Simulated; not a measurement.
# WHSOF3: results and run times by method

WHSOF3 has 7 atoms, and is taken here as neutral and with spin multiplicity 3, which need not be its ground state. A run at the CCSD(T)/def2-SVP level (111 basis functions) finished in 66 s, on 2 threads of an Intel Xeon 6975P-C (Granite Rapids). Every run below took under five minutes.

Neighbour distances: W–S 2.61 Å, W–F 1.88 to 1.90 Å, W–O 1.69 Å, S–H 1.36 Å. Single points, run with an electronic-structure code. Settings: unrestricted; core potential. Hardware for each run: 2 threads of an Intel Xeon 6975P-C (Granite Rapids).

| Method | Basis | Energy (hartree) | Correlation energy (hartree) | Wall time | Notes |
| --- | --- | --- | --- | --- | --- |
| MP2 | def2-TZVPP (236 functions) | −839.64435 | −1.61002 | 20 s | 9 frozen orbitals |
| CCSD(T) | def2-SVP (111 functions) | −838.60869 | −1.22374 | 66 s | 9 frozen orbitals |

No ratio is drawn from the two times, since the runs differ in settings.

The CCSD(T)/def2-SVP run was launched with `dft run input.yaml --threads 2 --pin off --max-ram 5220MiB --events-out events.jsonl --progress --plain --runs-dir runs`.

Times are wall-clock times, each measured once on a shared host, where other jobs can slow it. The times of the program are those of a development build of December 2026. Unless noted, its times include a search for a lower state from other starts. Results belong to these settings; their convergence is not shown here.
